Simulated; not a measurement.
# The cost of calculations on COSi2

COSi2 (SMILES O=[Si]=C=[Si]) has 4 atoms, and is taken here as neutral and with spin multiplicity 3, which need not be its ground state. A run at the r²SCAN-D4/def2-SVP level (64 basis functions) finished in 2.9 s, on 2 threads of an Arm Neoverse V1. Every run below took under ten seconds.

Neighbour distances: Si–O 1.51 Å, Si–C 1.76 to 1.80 Å. Single points, computed with an electronic-structure code. Settings: unrestricted. Each one ran with 2 threads of an Arm Neoverse V1.
- r²SCAN-D4 (def2-SVP, 64 functions; no search from other starts): 2.9 s; energy −691.74548 hartree
- HF (STO-3G, 28 functions): 1.1 s; energy −682.16420 hartree

No cost ratio is given, since the runs differ in settings. ⟨S²⟩ of the unrestricted determinant reaches 2.68, against 2.00 for a pure spin state.

The r²SCAN-D4/def2-SVP run was launched with `dft run input.yaml --threads 2 --pin off --max-ram 4350MiB --events-out events.jsonl --progress --plain --runs-dir runs`.

Times are wall-clock times, each measured once on a shared host, where other jobs can slow it. The times of the program are those of a development build of December 2026. Unless noted, its times include a search for a lower state from other starts. Results belong to these settings; their convergence is not shown here.
